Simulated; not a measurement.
# C2H6FGaO at 2 levels of theory: results, times and hardware

C2H6FGaO has 11 atoms, and is taken here with a charge of +1 and with spin multiplicity 2. A run at the revPBE0-D3(BJ)/cc-pVTZ level (247 basis functions) needed 11 s, on 4 threads of an Arm Neoverse V1. Every run below took under a minute.

Neighbour distances include: Ga–F 1.75 Å, Ga–O 1.78 Å, Ga–C 1.96 Å, C–C 1.52 Å. Single points, run with an electronic-structure code. Settings: unrestricted. Hardware for each run: 4 threads of an Arm Neoverse V1.

| Method | Basis | Energy (hartree) | Wall time |
| --- | --- | --- | --- |
| BHLYP | def2-TZVP (208 functions) | −2179.39053 | 11 s |
| revPBE0-D3(BJ) | cc-pVTZ (247 functions) | −2179.32459 | 11 s |

No cost ratio is given, since the runs differ in settings.

The revPBE0-D3(BJ)/cc-pVTZ run was launched with `dft run in.yaml --threads 4 --pin off --events-out ev --progress --plain --max-ram 10444MiB`.

Each time is the wall time of a single run on a shared host, where other jobs can slow it. The program was a development build of December 2026, and later builds may differ in speed. Unless noted, its times include a search for a lower state from other starts. The results hold for the settings shown, and need not be converged.
